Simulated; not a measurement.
The cost of calculations on CH5BrSi

CH5BrSi (SMILES [SiH3]CBr) has 8 atoms, and is taken here as neutral and with spin multiplicity 1. A run at the CCSD(T)/def2-TZVP level (146 basis functions) took 32 s, on 2 threads of an Intel Xeon at 2.5 GHz (Skylake/Cascade Lake). Every run below took under a minute.

Neighbour distances: C–Br 1.94 Å, Si–C 1.89 Å, Si–H 1.49 to 1.50 Å, C–H 1.10 Å. Single points, computed with an electronic-structure code. Each run used 2 threads of an Intel Xeon at 2.5 GHz (Skylake/Cascade Lake).

Method   Basis                       Energy (hartree)  Correlation energy (hartree)  HOMO–LUMO gap (eV)  Dipole (D)  Wall time  Notes
PBE0     def2-TZVPD (182 functions)  −2904.30705       –                             7.19                1.63        9.3 s      also forces
CCSD(T)  def2-TZVP (146 functions)   −2902.77839       −0.62898                      –                   –           32 s       15 frozen orbitals

No cost ratio is given, since the runs differ in settings.

Another geometry was used too. Neighbour distances: C–Br 1.95 Å, Si–C 1.91 Å, Si–H 1.46 Å, C–H 1.09 Å. Single point, run with an electronic-structure code. Settings: def2-SVP (89 functions); no search from other starts. r²SCAN-D4 took 2.5 s on 2 threads of an Intel Xeon at 2.5 GHz (Skylake/Cascade Lake). Result: energy −2904.25683 hartree.

The CCSD(T)/def2-TZVP run was launched with:
    dft run input.yaml --threads 2 --pin off --max-ram 4350MiB --events-out events.jsonl --progress --plain --runs-dir runs

Each time is the wall time of a single run on a shared host, where other jobs can slow it. The times of the program are those of a development build of December 2026. Unless noted, its times include a search for a lower state from other starts. The results hold for the settings shown, and need not be converged.
